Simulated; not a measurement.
# How long does HSE06 take for ScBi?

The system is a crystal of composition ScBi. A run at the HSE06 level (4 atoms, 6×6×2 k mesh) finished in 44 s, on 4 threads of an Arm Neoverse V1.

Cell: 4 atoms, space group P6_3/mmc, edges of 5.100, 5.100 and 5.926 Å, angles of 90°, 90° and 120°, 33.37 Å³ per atom. Single points, computed with an electronic-structure code. Settings: no spin polarisation. Hardware for each run: 4 threads of an Arm Neoverse V1.

| Method | Basis | k mesh | Gap (eV) | Pressure (GPa) | Wall time | Notes |
| --- | --- | --- | --- | --- | --- | --- |
| PBE | PAW, 420 eV | 6×6×4 | none | – | 12 s | also bands on a path and Wannier functions |
| r²SCAN | PAW, 500 eV | 6×6×4 | none | – | 2.5 min | also optical spectra |
| HSE06 | PAW, 420 eV | 6×6×2 | none | 0.0 | 44 s | also forces and stress |

No ratio to PBE is drawn for r²SCAN or HSE06, since the runs differ in settings.

Starting cell: 4 atoms, space group P6_3/mmc, edges of 4.271, 4.271 and 7.084 Å, angles of 90°, 90° and 120°, 27.98 Å³ per atom. Relaxation of cell and atoms, run with an electronic-structure code. Further output: fields on a grid. Settings: plane waves to 500 eV with PAW; a 6×6×4 k mesh; no spin polarisation. r²SCAN took 41 s on 2 threads of an Arm Neoverse N1. Result: relaxed volume 27.69 Å³/atom, no gap.

The HSE06 run was launched with `dft run input.yaml --threads 4 --pin off --max-ram 3686MiB --backend cpu --events-out ev --progress --plain --runs-dir out`.

Each time is the wall time of a single run on a host shared with other jobs, which makes it rough. The program was a development build of December 2026, and later builds may differ in speed. The 6×6×2 mesh is coarse, and a denser one would cost more. The results hold for the settings shown, and need not be converged.
